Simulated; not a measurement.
# C4N4Ni: results and run times by method

C4N4Ni has 9 atoms, and is taken here with a charge of −2 and with spin multiplicity 3, which need not be its ground state. A run at the MP2/def2-TZVPD level (344 basis functions) needed 36 s, on 4 threads of an Arm Neoverse V2, building on an earlier run. Every run below took under a minute.

Neighbour distances: Ni–C 1.94 to 1.97 Å, C–N 1.18 Å. Single points, computed with an electronic-structure code. Settings: unrestricted; no search from other starts; started from an earlier run. Each one ran with 4 threads of an Arm Neoverse V2.

| Method | Basis | Energy (hartree) | Correlation energy (hartree) | Wall time | Notes |
| --- | --- | --- | --- | --- | --- |
| LDA | def2-TZVPD (344 functions) | −1874.16011 | – | 5.5 s |  |
| PBE-D4 | def2-TZVPD (344 functions) | −1879.30155 | – | 11 s |  |
| r²SCAN-D4 | def2-TZVPD (344 functions) | −1879.74650 | – | 25 s |  |
| HF | STO-3G (58 functions) | −1854.47020 | – | 3.1 s |  |
| B3LYP-D4 | def2-TZVPD (344 functions) | −1880.01613 | – | 33 s |  |
| LC-ωPBE | def2-TZVPD (344 functions) | −1879.45625 | – | 36 s |  |
| PBE0-D4 | def2-TZVPD (344 functions) | −1879.26850 | – | 35 s |  |
| B2PLYP | def2-TZVPD (344 functions) | −1879.46517 | – | 42 s | 13 frozen orbitals |
| MP2 | def2-TZVPD (344 functions) | −1878.25309 | −1.95212 | 36 s | 13 frozen orbitals |

No ratio to PBE-D4/def2-TZVPD is drawn for the higher levels, because of a start from an earlier run. The highest filled level lies above zero in at least one run, where the extra charge is then held only by the finite basis. ⟨S²⟩ of the unrestricted determinant reaches 3.49, against 2.00 for a pure spin state.

The MP2/def2-TZVPD run was launched with `dft run in.yaml --threads 4 --pin off --events-out ev --progress --plain --max-ram 8704MiB`.

Times are wall-clock times, each measured once on a shared host, where other jobs can slow it. The program was a development build of December 2026, and later builds may differ in speed. The results hold for the settings shown, and need not be converged.
